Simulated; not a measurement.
# Timings for AlHO2: PBE, CCSD(T) and more

AlHO2 has 4 atoms, and is taken here with a charge of +1 and with spin multiplicity 4, which need not be its ground state. A run at the CCSD(T)/def2-TZVPP level (118 basis functions) needed 48 s, on one NVIDIA H100 GPU and 2 threads of an AMD EPYC 7R13 (Zen 3). Every run below took under five minutes.

Neighbour distances: Al–O 1.73 Å, Al–H 1.57 Å. Single points, run with an electronic-structure code. Settings: unrestricted.

| Method | Basis | Energy (hartree) | Correlation energy (hartree) | Wall time | Hardware | Notes |
| --- | --- | --- | --- | --- | --- | --- |
| BLYP | def2-QZVPP (214 functions) | −393.07653 | – | 57 s | 1 thread, Arm Neoverse V2 |  |
| PBE | def2-QZVPP (214 functions) | −392.77950 | – | 53 s | 1 thread, Arm Neoverse V2 |  |
| B97M-V | def2-QZVPP (214 functions) | −392.96365 | – | 3.8 min | 1 thread, Arm Neoverse V2 |  |
| r²SCAN | def2-QZVPP (214 functions) | −392.97138 | – | 2.8 min | 1 thread, Arm Neoverse V2 |  |
| HF | def2-QZVPP (214 functions) | −391.90816 | – | 51 s | 1 thread, Arm Neoverse V2 |  |
| B3LYP | def2-QZVPP (214 functions) | −393.08378 | – | 63 s | 1 thread, Arm Neoverse V2 |  |
| PBE0 | def2-QZVPP (214 functions) | −392.78008 | – | 37 s | 1 thread, Arm Neoverse V2 |  |
| ωB97M-V | def2-QZVPP (214 functions) | −392.98681 | – | 2.8 min | 1 thread, Arm Neoverse V2 |  |
| B2PLYP | def2-QZVPP (214 functions) | −392.84558 | – | 2.1 min | 1 thread, Arm Neoverse V2 | 7 frozen orbitals |
| CCSD(T) | def2-TZVPP (118 functions) | −392.33595 | −0.44191 | 48 s | 1 × NVIDIA H100 + 2 threads, AMD EPYC 7R13 (Zen 3) | 7 frozen orbitals |

No ratio to PBE/def2-QZVPP is drawn for the higher levels, because of different hardware or settings or searches for a lower state. The T1 diagnostic reaches 0.065, so coupled cluster is less dependable here than usual.

The CCSD(T)/def2-TZVPP run was launched with `dft run in.yaml --threads 2 --pin off --events-out ev --progress --plain --max-ram 23808MiB --backend cuda --devices 0, --max-vram 18GiB`.

Times are wall-clock times, each measured once on a shared host, where other jobs can slow it. Other jobs may have used the GPU too. The times of the program are those of a development build of December 2026. Unless noted, its times include a search for a lower state from other starts. The results hold for the settings shown, and need not be converged.
